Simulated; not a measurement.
# What ωB97X and PBE0 cost for C4H2F2Zr

C4H2F2Zr has 9 atoms, and is taken here with a charge of +1 and with spin multiplicity 2. A run at the PBE0/def2-SVPD level (176 basis functions) needed 27 s, on 2 threads of an Intel Xeon Platinum 8488C (Sapphire Rapids). Every run below took under a minute.

Neighbour distances: Zr–F 1.89 Å, Zr–C 2.17 Å, C–C 1.22 Å, C–H 1.07 Å. Single point with forces, computed with an electronic-structure code. Settings: def2-SVP (125 functions); restricted open-shell; core potential. ωB97X took 53 s on 4 threads of an Arm Neoverse V1. Result: energy −399.65064 hartree.

Another geometry was used too. Neighbour distances: Zr–F 1.89 Å, Zr–C 2.17 Å, C–C 1.23 Å, C–H 1.08 Å. Single point, run with an electronic-structure code. Settings: def2-SVPD (176 functions); unrestricted; core potential. PBE0 took 27 s on 2 threads of an Intel Xeon Platinum 8488C (Sapphire Rapids). Result: energy −399.38762 hartree.

The PBE0/def2-SVPD run was launched with `dft run input.yaml --threads 2 --pin off --max-ram 5220MiB --events-out events.jsonl --progress --plain --runs-dir runs`.

Times are wall-clock times, each measured once on a shared host, where other jobs can slow it. The times of the program are those of a development build of December 2026. Unless noted, its times include a search for a lower state from other starts. Results belong to these settings; their convergence is not shown here.
